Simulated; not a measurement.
# CH4CaSi at 2 levels of theory: results, times and hardware

CH4CaSi (SMILES C[Si][CaH]) has 7 atoms, and is taken here as neutral and with spin multiplicity 3, which need not be its ground state. A run at the r²SCAN-D4/def2-SVP level (76 basis functions) took 2.5 s, on 2 threads of an Arm Neoverse V2. Every run below took under ten seconds.

Neighbour distances: Ca–Si 2.76 Å, Si–C 1.93 Å, Ca–H 1.91 Å, C–H 1.09 Å. Single points, computed with an electronic-structure code. Settings: unrestricted. Hardware for each run: 2 threads of an Arm Neoverse V2.
- r²SCAN-D4 (def2-SVP, 76 functions; no search from other starts): 2.5 s; energy −1007.19351 hartree
- HF (STO-3G, 31 functions): 0.58 s; energy −995.15187 hartree

No ratio is drawn from the two times, since the runs differ in settings.

The r²SCAN-D4/def2-SVP run was launched with `dft run input.yaml --threads 2 --pin off --max-ram 4350MiB --events-out events.jsonl --progress --plain --runs-dir runs`.

Times are wall-clock times, each measured once on a host shared with other jobs, which makes it rough. The times of the program are those of a development build of December 2026. Unless noted, its times include a search for a lower state from other starts. The results hold for the settings shown, and need not be converged.
